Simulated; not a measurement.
# How long does HSE06 take for Hf31CuO64?

The system is a supercell of composition Hf31CuO64 with a charge of −3 per cell. A run at the HSE06 level (96 atoms, 1×1×1 k mesh) took 17 s, on one NVIDIA H100 GPU and 4 threads of an AMD EPYC 7R13 (Zen 3), building on an earlier run. Every run below took under a minute.

Cell: 96 atoms, edges of 10.323, 10.425 and 10.705 Å, angles of 90°, 99.7° and 90°, 11.83 Å³ per atom. Single points with forces, computed with an electronic-structure code. Settings: a 1×1×1 k mesh; no spin polarisation. Hardware for each run: one NVIDIA H100 GPU and 4 threads of an AMD EPYC 7R13 (Zen 3).
- PBE (plane waves to 420 eV with PAW (an earlier set); started from an earlier run): 4.3 s; gap 1.37 eV, largest force 0.039 eV/Å
- r²SCAN (plane waves to 500 eV with PAW (an earlier set)): 6.4 s; gap 1.52 eV, largest force 0.224 eV/Å
- HSE06 (plane waves to 420 eV with PAW (an earlier set); started from an earlier run; also populations and analysis of states): 17 s; gap 2.82 eV, largest force 0.585 eV/Å

No ratio to PBE is drawn for r²SCAN or HSE06, since the runs differ in settings. The gap is 1.45 eV wider with HSE06 than with PBE.

Each time is the wall time of a single run on a shared host, where other jobs can slow it. Other jobs may have used the GPU too. The program was a development build of December 2026, and later builds may differ in speed. Gaps lie between the cell's highest filled and lowest empty level on the k mesh. The results hold for the settings shown, and need not be converged.
